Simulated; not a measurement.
Timings for C129: PBE, HSE06 and more

The system is a supercell of composition C129 with a charge of +1 per cell. A run at the HSE06 level (129 atoms, 1×1×1 shifted k mesh) took 58 s, on one NVIDIA H100 GPU and 4 threads of an AMD EPYC 7R13 (Zen 3), building on an earlier run. Every run below took under a minute.

Cell: 129 atoms, edges of 10.102 Å, angles of 60°, 5.65 Å³ per atom. Single points with forces, computed with an electronic-structure code. Settings: spin-polarised; total moment held. Hardware for each run: one NVIDIA H100 GPU and 4 threads of an AMD EPYC 7R13 (Zen 3).

Method  Basis                         k mesh         Gap (eV)  Largest force (eV/Å)  Net moment (μB)  Wall time  Notes
PBE     PAW (an earlier set), 420 eV  2×2×2 shifted  0.32      0.240                 1.00             24 s       started from an earlier run; also populations, field gradients and analysis of states
r²SCAN  PAW (an earlier set), 500 eV  2×2×2 shifted  0.41      0.701                 1.00             8.3 s
HSE06   PAW (an earlier set), 420 eV  1×1×1 shifted  –         0.519                 –                58 s       started from an earlier run; also populations, field gradients and analysis of states

No ratio to PBE is drawn for r²SCAN or HSE06, since the runs differ in settings. At one k point in this cell, the results of HSE06 may be off.

Each time is the wall time of a single run on a shared host, where other jobs can slow it. Other jobs may have used the GPU too. The program was a development build of December 2026, and later builds may differ in speed. With spin, its times can include a search for a lower state. Gaps lie between the cell's highest filled and lowest empty level on the k mesh. The 1×1×1 mesh is coarse, and a denser one would cost more. The results hold for the settings shown, and need not be converged.
